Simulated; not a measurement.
The cost of calculations on LiBSiHO

LiBSiHO has 5 atoms, and is taken here as neutral and with spin multiplicity 2. A run at the CCSD(T)/def2-TZVPP level (137 basis functions) took 76 s, on 2 threads of an Arm Neoverse V2.

Neighbour distances include: Si–O 1.79 Å, B–Si 1.99 Å, Li–Si 2.42 Å, Li–O 1.76 Å. Single points, run with an electronic-structure code. Settings: def2-TZVPP (137 functions); unrestricted. Each run used 2 threads of an Arm Neoverse V2.

Method     Energy (hartree)  Correlation energy (hartree)  Wall time  Notes
PBE-D4     −397.33226        –                             15 s
r²SCAN-D4  −397.53636        –                             31 s
B3LYP-D4   −397.65339        –                             17 s
PBE0-D4    −397.36196        –                             17 s
ωB97M-V    −397.55362        –                             41 s
CCSD(T)    −396.95228        −0.49003                      76 s       7 frozen orbitals

No ratio to PBE-D4 is drawn for the higher levels, because of different settings or searches for a lower state. ⟨S²⟩ of the unrestricted determinant reaches 1.57, against 0.75 for a pure spin state. The T1 diagnostic reaches 0.057, so coupled cluster is less dependable here than usual.

The CCSD(T) run was launched with:
    dft run in.yaml --threads 2 --pin off --events-out ev --progress --plain --max-ram 4352MiB

Times are wall-clock times, each measured once on a host shared with other jobs, which makes it rough. The times of the program are those of a development build of December 2026. Unless noted, its times include a search for a lower state from other starts. The results hold for the settings shown, and need not be converged.
